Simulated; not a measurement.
# The cost of calculations on CHCl2SiSn

CHCl2SiSn has 6 atoms, and is taken here as neutral and with spin multiplicity 2. A run at the CCSD(T)/def2-SVP level (99 basis functions) finished in 46 s, on 2 threads of an Arm Neoverse V2. Every run below took under a minute.

Neighbour distances include: Sn–Cl 2.40 to 2.75 Å, Sn–C 2.19 Å, Si–Cl 2.25 Å, Si–C 1.75 Å. Single points, run with an electronic-structure code. Settings: unrestricted; core potential. Each run used 2 threads of an Arm Neoverse V2.

| Method | Basis | Energy (hartree) | Correlation energy (hartree) | Wall time | Notes |
| --- | --- | --- | --- | --- | --- |
| MP2 | def2-TZVPP (221 functions) | −1460.72295 | −0.91350 | 33 s | 20 frozen orbitals |
| CCSD(T) | def2-SVP (99 functions) | −1459.95999 | −0.62192 | 46 s | 20 frozen orbitals |

No ratio is drawn from the two times, since the runs differ in settings. ⟨S²⟩ of the unrestricted determinant reaches 1.00, against 0.75 for a pure spin state. The T1 diagnostic reaches 0.051, so coupled cluster is less dependable here than usual.

Another geometry was used too. Neighbour distances include: Sn–Cl 2.41 to 2.73 Å, Sn–C 2.33 Å, Si–Cl 2.23 Å, Si–C 1.78 Å. Single point, computed with an electronic-structure code. Settings: def2-SVP (99 functions); unrestricted; no search from other starts; core potential. r²SCAN-D4 took 6.0 s on 2 threads of an Arm Neoverse V2. Result: energy −1462.48452 hartree.

The CCSD(T)/def2-SVP run was launched with `dft run input.yaml --threads 2 --pin off --max-ram 4350MiB --events-out events.jsonl --progress --plain --runs-dir runs`.

Each time is the wall time of a single run on a host shared with other jobs, which makes it rough. The times of the program are those of a development build of December 2026. Unless noted, its times include a search for a lower state from other starts. The results hold for the settings shown, and need not be converged.
